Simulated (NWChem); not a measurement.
# CH5CuO at 4 levels of theory: results, times and hardware

CH5CuO (SMILES [CH3][Cu-][OH2+]) has 8 atoms, and is taken here as neutral and with spin multiplicity 1. A run at the CCSD(T)/def2-SVP level (84 basis functions) needed 3.4 min in NWChem, on 1 thread of an Intel Xeon Platinum 8488C (Sapphire Rapids). Every run below took under five minutes.

Neighbour distances: Cu–O 1.92 Å, Cu–C 1.93 Å, O–H 0.97 Å, C–H 1.09 Å. Single points, computed with NWChem 7.3.0.

| Method | Basis | Energy (hartree) | Correlation energy (hartree) | HOMO–LUMO gap (eV) | Dipole (D) | Wall time | Hardware | Notes |
| --- | --- | --- | --- | --- | --- | --- | --- | --- |
| HF | def2-TZVP (137 functions) | −1754.59387 | – | 9.69 | 6.27 | 88 s | 1 thread, AMD EPYC 9R14 (Zen 4) | also forces |
| B3LYP | 6-31G* (79 functions) | −1756.58597 | – | 4.25 | 4.82 | 37 s | 1 thread, AMD EPYC 9R14 (Zen 4) | Cartesian functions; also forces |
| PBE0 | def2-SVP (84 functions) | −1756.14956 | – | 4.99 | 5.48 | 1.7 min | 1 thread, Intel Xeon Platinum 8488C (Sapphire Rapids) | also forces |
| CCSD(T) | def2-SVP (84 functions) | −1755.00260 | −0.77405 | – | – | 3.4 min | 1 thread, Intel Xeon Platinum 8488C (Sapphire Rapids) | 7 frozen orbitals |

No ratio to HF/def2-TZVP is drawn for B3LYP/6-31G*, PBE0/def2-SVP or CCSD(T)/def2-SVP, since the runs differ in hardware or settings.

The CCSD(T)/def2-SVP run was launched with `nwchem calc.nw > calc.out`.

Times are wall-clock times, each measured once on a shared host, where other jobs can slow it. Results belong to these settings; their convergence is not shown here.
